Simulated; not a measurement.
# How long does r²SCAN take for C4H8OSSe?

C4H8OSSe (SMILES CSC1OCC[Se]1) has 15 atoms, and is taken here as neutral and with spin multiplicity 1. A run at the r²SCAN-D4/def2-SVP level (160 basis functions) needed 2.5 s, on 4 threads of an Arm Neoverse V1. Every run below took under ten seconds.

Neighbour distances include: C–Se 1.97 to 2.04 Å, C–S 1.81 to 1.83 Å, C–O 1.36 to 1.41 Å, C–C 1.53 Å. Single points, run with an electronic-structure code. Each run used 4 threads of an Arm Neoverse V1.

| Method | Basis | Energy (hartree) | Wall time | Notes |
| --- | --- | --- | --- | --- |
| r²SCAN-D4 | def2-SVP (160 functions) | −3031.43414 | 2.5 s | no search from other starts |
| HF | STO-3G (60 functions) | −2994.87843 | 0.32 s |  |

No ratio is drawn from the two times, since the runs differ in settings.

The r²SCAN-D4/def2-SVP run was launched with `dft run input.yaml --threads 4 --pin off --max-ram 7830MiB --events-out events.jsonl --progress --plain --runs-dir runs`.

Each time is the wall time of a single run on a shared host, where other jobs can slow it. The times of the program are those of a development build of December 2026. Unless noted, its times include a search for a lower state from other starts. The results hold for the settings shown, and need not be converged.
